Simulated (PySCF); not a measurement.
BNH3 at 4 levels of theory: results, times and hardware

BNH3 has 5 atoms, and is taken here with a charge of −1 and with spin multiplicity 3, which need not be its ground state. A run at the CCSD(T)/jun-cc-pV(T+d)Z level (120 basis functions) needed 2.1 min in PySCF, on 1 thread of an Intel Xeon 6975P-C (Granite Rapids). Every run below took under five minutes.

Neighbour distances: B–N 1.33 Å, N–H 1.00 Å, B–H 1.22 Å. Single points, computed with PySCF 2.14.0 (with in-house routines). Settings: unrestricted. Each one ran with 1 thread of an Intel Xeon 6975P-C (Granite Rapids).

Method        Basis                            Energy (hartree)  Correlation energy (hartree)  Wall time  Notes
HF            jun-cc-pV(T+d)Z (120 functions)  −80.82497         –                             0.50 s     density fitting
B3LYP-D3(BJ)  ma-def2-TZVP (88 functions)      −81.37781         –                             1.3 s      density fitting
MP2           jun-cc-pV(T+d)Z (120 functions)  −81.11212         −0.28720                      3.5 s      2 frozen orbitals
CCSD(T)       jun-cc-pV(T+d)Z (120 functions)  −81.15531         −0.33038                      2.1 min    2 frozen orbitals

On like hardware and at like settings, CCSD(T)/jun-cc-pV(T+d)Z took about 36 times as long as MP2/jun-cc-pV(T+d)Z. The highest filled level lies above zero in at least one run, where the extra charge is then held only by the finite basis. MP2/jun-cc-pV(T+d)Z gives 87 % of the correlation energy of CCSD(T)/jun-cc-pV(T+d)Z. The T1 diagnostic reaches 0.054, so coupled cluster is less dependable here than usual.

Each time is the wall time of a single run on a host shared with other jobs, which makes it rough. Results belong to these settings; their convergence is not shown here.
